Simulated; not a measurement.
# How long does CCSD(T) take for CH5BOS?

CH5BOS has 9 atoms, and is taken here as neutral and with spin multiplicity 1. A run at the CCSD(T)/def2-TZVPP level (205 basis functions) finished in 53 s, on 4 threads of an Arm Neoverse V1. Every run below took under a minute.

Neighbour distances include: B–S 1.72 Å, C–O 1.43 Å, B–O 1.49 Å, O–H 1.17 Å. The geometry comes from a search for a transition state. Single points, computed with an electronic-structure code. Each run used 4 threads of an Arm Neoverse V1.

| Method | Basis | Energy (hartree) | Correlation energy (hartree) | HOMO–LUMO gap (eV) | Wall time | Notes |
| --- | --- | --- | --- | --- | --- | --- |
| LDA | def2-TZVPP (205 functions) | −536.87088 | – | – | 0.91 s |  |
| PBE-D4 | def2-TZVPP (205 functions) | −539.10166 | – | – | 1.4 s |  |
| B97M-V | def2-TZVPP (205 functions) | −539.32816 | – | – | 6.5 s |  |
| r²SCAN-D4 | def2-TZVPP (205 functions) | −539.33876 | – | – | 3.3 s |  |
| HF | STO-3G (29 functions) | −531.65987 | – | – | 0.10 s |  |
| B3LYP-D4 | def2-TZVPP (205 functions) | −539.47844 | – | – | 1.7 s |  |
| PBE0-D4 | def2-TZVPP (205 functions) | −539.14183 | – | 6.52 | 1.9 s |  |
| ωB97M-V | def2-TZVPP (205 functions) | −539.35643 | – | – | 6.0 s |  |
| B2PLYP | def2-TZVPP (205 functions) | −539.20121 | – | – | 3.7 s | 8 frozen orbitals |
| MP2 | def2-QZVPP (391 functions) | −538.68648 | −0.76549 | – | 19 s | 8 frozen orbitals |
| RPA@PBE | def2-TZVPP (205 functions) | −539.02613 | −1.17139 | – | 3.6 s | 8 frozen orbitals |
| CCSD(T) | def2-TZVPP (205 functions) | −538.68247 | −0.77917 | – | 53 s | 8 frozen orbitals |

With matching settings and hardware, B2PLYP/def2-TZVPP took about 2.6 times as long as PBE-D4/def2-TZVPP, RPA@PBE/def2-TZVPP about 2.6 times and CCSD(T)/def2-TZVPP about 38 times. No ratio to PBE-D4/def2-TZVPP is drawn for MP2/def2-QZVPP, since the runs differ in settings.

The CCSD(T)/def2-TZVPP run was launched with `dft run in.yaml --threads 4 --pin off --events-out ev --progress --plain --max-ram 9574MiB`.

Times are wall-clock times, each measured once on a shared host, where other jobs can slow it. The times of the program are those of a development build of December 2026. Unless noted, its times include a search for a lower state from other starts. The results hold for the settings shown, and need not be converged.
